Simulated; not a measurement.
# C6H9F: results and run times by method

C6H9F (SMILES CC(F)C1C=CC1) has 16 atoms, and is taken here as neutral and with spin multiplicity 1. A run at the r²SCAN-D4/def2-SVP level (143 basis functions) needed 1.9 s, on 4 threads of an Arm Neoverse V1. Every run below took under ten seconds.

Neighbour distances: C–F 1.38 Å, C–C 1.33 to 1.56 Å, C–H 1.07 to 1.10 Å. Single points, run with an electronic-structure code. Hardware for each run: 4 threads of an Arm Neoverse V1.
- r²SCAN-D4 (def2-SVP, 143 functions; no search from other starts): 1.9 s; energy −333.40317 hartree
- HF (STO-3G, 44 functions): 0.18 s; energy −327.65067 hartree

No ratio is drawn from the two times, since the runs differ in settings.

The r²SCAN-D4/def2-SVP run was launched with `dft run input.yaml --threads 4 --pin off --max-ram 7830MiB --events-out events.jsonl --progress --plain --runs-dir runs`.

Each time is the wall time of a single run on a host shared with other jobs, which makes it rough. The times of the program are those of a development build of December 2026. Unless noted, its times include a search for a lower state from other starts. The results hold for the settings shown, and need not be converged.
